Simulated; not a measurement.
# The cost of calculations on ZnBr2

The system is a crystal of composition ZnBr2. A run at the HSE06 level (6 atoms, 2×2×4 k mesh) needed 52 s, on 2 threads of an Arm Neoverse V1. Every run below took under a minute.

Starting cell: 6 atoms, space group Pnnm, edges of 5.374, 6.545 and 4.003 Å, angles of 90°, 23.47 Å³ per atom. Relaxation of cell and atoms, run with an electronic-structure code. Settings: plane waves to 420 eV with PAW; a 2×2×3 k mesh; no spin polarisation. PBE took 19 s on 1 thread of an Intel Xeon at 2.7 GHz. Result: relaxed volume 26.38 Å³/atom, gap 1.95 eV.

Another cell: 6 atoms, space group Pnnm, edges of 5.976, 6.904 and 3.413 Å, angles of 90°, 23.47 Å³ per atom. Single point with forces, stress, DOS, Bader charges, populations and fields on a grid, run with an electronic-structure code. Settings: plane waves to 420 eV with PAW; a 2×2×4 k mesh; no spin polarisation. HSE06 took 52 s on 2 threads of an Arm Neoverse V1. Result: gap 0.91 eV, pressure 4.1 GPa, largest force 4.180 eV/Å.

The forces show that the atoms are well away from equilibrium.

The HSE06 run was launched with `dft run input.yaml --threads 2 --pin off --max-ram 5120MiB --backend cpu --events-out ev --progress --plain --runs-dir out`.

Each time is the wall time of a single run on a shared host, where other jobs can slow it. The program was a development build of December 2026, and later builds may differ in speed. Gaps are read on the k mesh, which can miss the band edges. Results belong to these settings; their convergence is not shown here.
